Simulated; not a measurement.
# BSi3H8Cl: results and run times by method

BSi3H8Cl (SMILES B[SiH2][SiH]([SiH3])Cl) has 13 atoms, and is taken here as neutral and with spin multiplicity 1. A run at the r²SCAN-D4/def2-SVP level (126 basis functions) finished in 5.1 s, on 2 threads of an AMD EPYC (Zen 3). Every run below took under ten seconds.

Neighbour distances include: Si–Cl 2.07 Å, Si–Si 2.33 to 2.36 Å, B–Si 1.94 Å, Si–H 1.46 to 1.48 Å. Single points, computed with an electronic-structure code. Each run used 2 threads of an AMD EPYC (Zen 3).

| Method | Basis | Energy (hartree) | HOMO–LUMO gap (eV) | Wall time | Notes |
| --- | --- | --- | --- | --- | --- |
| r²SCAN-D4 | def2-SVP (126 functions) | −1357.76505 | 3.60 | 5.1 s | no search from other starts |
| HF | STO-3G (49 functions) | −1340.48491 | – | 0.76 s |  |

No ratio is drawn from the two times, since the runs differ in settings.

The r²SCAN-D4/def2-SVP run was launched with `dft run input.yaml --threads 2 --pin off --max-ram 5220MiB --events-out events.jsonl --progress --plain --runs-dir runs`.

Times are wall-clock times, each measured once on a host shared with other jobs, which makes it rough. The times of the program are those of a development build of December 2026. Unless noted, its times include a search for a lower state from other starts. The results hold for the settings shown, and need not be converged.
